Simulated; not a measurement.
TcH9 at 12 levels of theory: results, times and hardware

TcH9 has 10 atoms, and is taken here with a charge of −2 and with spin multiplicity 1. A run at the CCSD(T)/def2-TZVPPD level (209 basis functions) took 66 s, on 4 threads of an Arm Neoverse V1, building on an earlier run. Every run below took under five minutes.

Neighbour distances: Tc–H 1.67 to 1.71 Å. Single points, run with an electronic-structure code. Settings: no search from other starts. Each one ran with 4 threads of an Arm Neoverse V1.

Method        Basis                        Energy (hartree)  Correlation energy (hartree)  HOMO–LUMO gap (eV)  Wall time  Notes
PBE-D4        def2-TZVPD (121 functions)   −86.10781         –                             4.11                0.75 s     core potential; started from an earlier run
revPBE-D4     def2-TZVPD (121 functions)   −86.20285         –                             4.04                0.80 s     core potential; started from an earlier run
B97M-V        def2-TZVPD (121 functions)   −86.06532         –                             4.37                4.1 s      core potential; started from an earlier run
r²SCAN-D4     def2-TZVPD (121 functions)   −86.11544         –                             4.91                1.9 s      core potential; started from an earlier run; also forces
HF            STO-3G (36 functions)        −4167.70316       –                             17.78               0.15 s
BHLYP-D4      def2-TZVPD (121 functions)   −85.88960         –                             6.95                0.90 s     core potential; started from an earlier run
CAM-B3LYP-D4  def2-TZVPD (121 functions)   −86.01415         –                             7.39                1.1 s      core potential; started from an earlier run
HSE06-D4      def2-TZVPD (121 functions)   −86.04526         –                             4.92                1.0 s      core potential; started from an earlier run
PBE-QIDH      def2-TZVPD (121 functions)   −85.93715         –                             –                   1.4 s      no frozen orbitals; core potential; started from an earlier run
MP2           def2-TZVPD (121 functions)   −85.75724         −0.79890                      –                   0.55 s     no frozen orbitals; core potential; started from an earlier run
RPA@PBE       def2-TZVPD (121 functions)   −86.01915         −1.08099                      –                   1.6 s      no frozen orbitals; core potential; started from an earlier run
CCSD(T)       def2-TZVPPD (209 functions)  −85.88494         −0.92233                      –                   66 s       no frozen orbitals; core potential; started from an earlier run

No ratio to PBE-D4/def2-TZVPD is drawn for the higher levels, because of different settings or a start from an earlier run. The highest filled level lies above zero in at least one run, where the extra charge is then held only by the finite basis.

The CCSD(T)/def2-TZVPPD run was launched with:
    dft run in.yaml --threads 4 --pin off --events-out ev --progress --plain --max-ram 3916MiB

Times are wall-clock times, each measured once on a host shared with other jobs, which makes it rough. The times of the program are those of a development build of December 2026. The results hold for the settings shown, and need not be converged.
